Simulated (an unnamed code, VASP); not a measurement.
# BeW16S36: results and run times by method

The system is a supercell of composition BeW16S36 with a charge of −4 per cell. A run at the r²SCANh level (53 atoms, 1×1×1 k mesh) finished in 13 min in VASP, on one NVIDIA H100 GPU and 4 MPI ranks on an AMD EPYC 7R13 (Zen 3).

Cell: 53 atoms, edges of 9.381, 9.381 and 12.165 Å, angles of 90°, 90° and 120°, 17.49 Å³ per atom. Single points with forces and stress, run with VASP 6.6.1. Settings: a 1×1×1 k mesh; no spin polarisation.

| Method | Basis | Largest force (eV/Å) | Wall time | Hardware | Notes |
| --- | --- | --- | --- | --- | --- |
| PBE | PAW (Be, S, W_sv), 520 eV | 0.022 | 7.9 min | 1 MPI rank, Intel Xeon |  |
| r²SCANh | PAW (Be, S, W_sv), 580 eV | 0.467 | 13 min | 1 × NVIDIA H100 + 4 MPI ranks, AMD EPYC 7R13 (Zen 3) | PRECFOCK = Fast; also fields on a grid |

No cost ratio is given, since the runs differ in hardware and settings. The time of r²SCANh includes a first step with PBE, which took 2.5 min. A busy host probably lengthened the run of r²SCANh.

Cell: 53 atoms, edges of 9.381, 9.381 and 12.165 Å, angles of 90°, 90° and 120°, 17.49 Å³ per atom. Its atoms' positions may differ from those above. Single points with forces, computed with the unnamed code. Settings: no spin polarisation. Hardware for each run: one NVIDIA H100 GPU and 2 threads of an AMD EPYC 7R13 (Zen 3).

| Method | Basis | k mesh | Gap (eV) | Largest force (eV/Å) |
| --- | --- | --- | --- | --- |
| PBE | PAW (an earlier set), 420 eV | 2×2×2 shifted | 0.07 | 0.384 |
| r²SCAN | PAW (an earlier set), 500 eV | 1×1×1 shifted | 0.49 | 0.345 |

Each step of the r²SCANh run was launched with `mpirun -np 4 vasp_gam > vasp.out`.

Times are wall-clock times, each measured once on a shared host, where other jobs can slow it. Other jobs may have used the GPU too. Gaps lie between the cell's highest filled and lowest empty level on the k mesh. The 1×1×1 mesh is coarse, and a denser one would cost more. The results hold for the settings shown, and need not be converged.
